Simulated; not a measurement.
# What PBE and CCSD(T) cost for CdCl2

CdCl2 has 3 atoms, and is taken here with a charge of +1 and with spin multiplicity 2. A run at the CCSD(T)/def2-TZVPP level (140 basis functions) needed 22 s, on 4 threads of an Arm Neoverse V2, building on an earlier run. Every run below took under a minute.

Neighbour distances: Cd–Cl 2.75 Å, Cl–Cl 1.99 Å. Single points, run with an electronic-structure code. Settings: unrestricted; no search from other starts; core potential; started from an earlier run. Each run used 4 threads of an Arm Neoverse V2.

| Method | Basis | Energy (hartree) | Correlation energy (hartree) | Wall time | Notes |
| --- | --- | --- | --- | --- | --- |
| PBE-D4 | def2-TZVP (114 functions) | −1087.50472 | – | 1.2 s | also forces |
| revPBE-D4 | def2-TZVP (114 functions) | −1087.76772 | – | 1.1 s |  |
| r²SCAN-D4 | def2-TZVP (114 functions) | −1087.86091 | – | 2.7 s |  |
| HSE06-D4 | def2-TZVP (114 functions) | −1087.54729 | – | 1.6 s |  |
| PBE0-D4 | def2-TZVP (114 functions) | −1087.56315 | – | 2.3 s |  |
| CCSD(T) | def2-TZVPP (140 functions) | −1086.68875 | −1.08499 | 22 s | 10 frozen orbitals |

No ratio to PBE-D4/def2-TZVP is drawn for the higher levels, since the runs differ in settings.

The CCSD(T)/def2-TZVPP run was launched with `dft run in.yaml --threads 4 --pin off --events-out ev --progress --plain --max-ram 3916MiB`.

Each time is the wall time of a single run on a host shared with other jobs, which makes it rough. The times of the program are those of a development build of December 2026. Results belong to these settings; their convergence is not shown here.
